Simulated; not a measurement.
Li64HO32: results and run times by method

The system is a supercell of composition Li64HO32 with a charge of −1 per cell. A run at the HSE06 level (97 atoms, 1×1×1 shifted k mesh) finished in 12 s, on one NVIDIA GB200 GPU and 8 threads of an Arm Neoverse V2. Every run below took under a minute.

Cell: 97 atoms, edges of 9.160 Å, angles of 90°, 7.92 Å³ per atom. Single points with forces, populations and analysis of states, computed with an electronic-structure code. Settings: a 1×1×1 shifted k mesh; no spin polarisation; symmetry off. Each run used one NVIDIA GB200 GPU and 8 threads of an Arm Neoverse V2.

Method  Basis        Gap (eV)  Largest force (eV/Å)  Wall time
r²SCAN  PAW, 500 eV  4.54      0.058                 3.1 s
HSE06   PAW, 420 eV  5.28      0.062                 12 s

No ratio is drawn from the two times, since the runs differ in settings.

The HSE06 run was launched with:
    dft run in.yaml --threads 8 --pin off --max-ram 118750MiB --runs-dir r --events-out ev --progress --plain --backend cuda --devices 0, --max-vram 170GiB

Times are wall-clock times, each measured once on a host shared with other jobs, which makes it rough. Other jobs may have used the GPU too. The program was a development build of December 2026, and later builds may differ in speed. Gaps lie between the cell's highest filled and lowest empty level on the k mesh. The results hold for the settings shown, and need not be converged.
